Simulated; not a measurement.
# How long does PBE0 take for SiN2H4Br2?

SiN2H4Br2 (SMILES N[Si](N)(Br)Br) has 9 atoms, and is taken here as neutral and with spin multiplicity 3, which need not be its ground state. A run at the PBE0-D3(BJ)/ANO-RCC-VTZP level (236 basis functions) took 2.0 min, on 4 threads of an Arm Neoverse V1. Every run below took under five minutes.

Neighbour distances: Si–Br 2.23 Å, Si–N 1.69 Å, N–H 1.01 Å. Single point with forces, run with an electronic-structure code. Settings: ANO-RCC-VTZP (236 functions); unrestricted; scalar-relativistic. PBE0-D3(BJ) took 2.0 min on 4 threads of an Arm Neoverse V1. Result: energy −5613.84557 hartree, dipole 1.55 D.

Another geometry was used too. Neighbour distances: Si–Br 2.21 to 2.23 Å, Si–N 1.70 to 1.71 Å, N–H 1.00 to 1.01 Å. Single point, computed with an electronic-structure code. Settings: def2-SVP (130 functions); unrestricted; no search from other starts. r²SCAN-D4 took 8.7 s on 2 threads of an Arm Neoverse V1. Result: energy −5548.75097 hartree.

The PBE0-D3(BJ)/ANO-RCC-VTZP run was launched with `dft run in.yaml --threads 4 --pin off --events-out ev --progress --plain --max-ram 11315MiB`.

Times are wall-clock times, each measured once on a shared host, where other jobs can slow it. The times of the program are those of a development build of December 2026. Unless noted, its times include a search for a lower state from other starts. Results belong to these settings; their convergence is not shown here.
